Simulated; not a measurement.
Timings for C4H6GeN2: r²SCAN, CCSD(T) and more

C4H6GeN2 (SMILES [GeH3][c]1ncccn1) has 13 atoms, and is taken here as neutral and with spin multiplicity 1. A run at the CCSD(T)/def2-SVP level (146 basis functions) took 1.8 min, on 2 threads of an Intel Xeon at 2.5 GHz (Skylake/Cascade Lake). Every run below took under five minutes.

Neighbour distances include: Ge–C 1.97 Å, C–N 1.33 to 1.34 Å, C–C 1.39 Å, Ge–H 1.54 Å. Single points, computed with an electronic-structure code. Hardware for each run: 2 threads of an Intel Xeon at 2.5 GHz (Skylake/Cascade Lake).

Method   Basis                       Energy (hartree)  Correlation energy (hartree)  Wall time  Notes
MP2      def2-TZVPP (318 functions)  −2340.57914       −1.27307                      43 s       15 frozen orbitals
CCSD(T)  def2-SVP (146 functions)    −2339.88861       −1.14182                      1.8 min    15 frozen orbitals

No ratio is drawn from the two times, since the runs differ in settings.

Another geometry was used too. Neighbour distances include: Ge–C 1.95 Å, C–N 1.32 Å, C–C 1.39 Å, Ge–H 1.49 Å. Single point, run with an electronic-structure code. Settings: def2-SVP (146 functions); no search from other starts. r²SCAN-D4 took 5.7 s on 2 threads of an Intel Xeon at 2.5 GHz (Skylake/Cascade Lake). Result: energy −2341.90265 hartree, HOMO–LUMO gap 3.98 eV.

The CCSD(T)/def2-SVP run was launched with:
    dft run input.yaml --threads 2 --pin off --max-ram 5220MiB --events-out events.jsonl --progress --plain --runs-dir runs

Each time is the wall time of a single run on a host shared with other jobs, which makes it rough. The program was a development build of December 2026, and later builds may differ in speed. Unless noted, its times include a search for a lower state from other starts. Results belong to these settings; their convergence is not shown here.
